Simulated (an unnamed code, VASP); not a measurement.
# How long does r²SCAN take for RbAg3Se2?

The system is a crystal of composition RbAg3Se2. A relaxation of cell and atoms at the r²SCAN+rVV10 level (6 atoms, 6×6×6 k mesh) needed 4.3 min in the unnamed code, on 2 threads of an Arm Neoverse V1.

Starting cell: 6 atoms, space group Imm2, edges of 5.723 Å, angles of 117.1°, 101° and 110.7°, 23.58 Å³ per atom. Relaxation of cell and atoms, run with the unnamed code. Settings: plane waves to 500 eV with PAW; a 6×6×6 k mesh; no spin polarisation. r²SCAN+rVV10 took 4.3 min on 2 threads of an Arm Neoverse V1. Result: relaxed volume 24.10 Å³/atom, no gap.

The cell is the same as at the start above. Single point with forces and stress, computed with VASP 6.6.1. Settings: plane waves to 500 eV with PAW (Ag, Rb_sv, Se); a 6×6×6 k mesh; no spin polarisation; PBEsol. Result: no gap, pressure 0.0 GPa, largest force 0.013 eV/Å.

The r²SCAN+rVV10 run was launched with `dft run input.yaml --threads 2 --pin off --max-ram 2211MiB --backend cpu --events-out ev --progress --plain --runs-dir out`.

Each time is the wall time of a single run on a shared host, where other jobs can slow it. The times of the unnamed code are those of a development build of December 2026. Results belong to these settings; their convergence is not shown here.
